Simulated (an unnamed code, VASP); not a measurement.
# Na2PbI4: results and run times by method

The system is a crystal of composition Na2PbI4. A relaxation of cell and atoms at the r²SCAN+rVV10 level (7 atoms, 6×6×6 k mesh) took 3.9 min in the unnamed code, on 4 threads of an Arm Neoverse V1.

Starting cell: 7 atoms, space group I-4, edges of 8.368 Å, angles of 131°, 131° and 71.8°, 46.64 Å³ per atom. Relaxation of cell and atoms, computed with the unnamed code. Further output: fields on a grid. Settings: plane waves to 500 eV with PAW; a 6×6×6 k mesh; no spin polarisation. r²SCAN+rVV10 took 3.9 min on 4 threads of an Arm Neoverse V1. Result: relaxed volume 45.86 Å³/atom, gap 3.15 eV.

Starting cell: 7 atoms, space group P1, edges of 8.360, 8.324 and 8.311 Å, angles of 130.3°, 131° and 71.9°, 46.59 Å³ per atom. Relaxation of cell and atoms, run with VASP 6.6.1. Settings: plane waves to 500 eV with PAW (I, Na_pv, Pb_d); a 4×4×4 k mesh; no spin polarisation; PBEsol. Result: relaxed volume 46.86 Å³/atom, gap 2.84 eV.

The r²SCAN+rVV10 run was launched with `dft run input.yaml --threads 4 --pin off --max-ram 4608MiB --backend cpu --events-out ev --progress --plain --runs-dir out`.

Each time is the wall time of a single run on a shared host, where other jobs can slow it. The unnamed code was a development build of December 2026, and later builds may differ in speed. Gaps are read on the k mesh, which can miss the band edges. The results hold for the settings shown, and need not be converged.
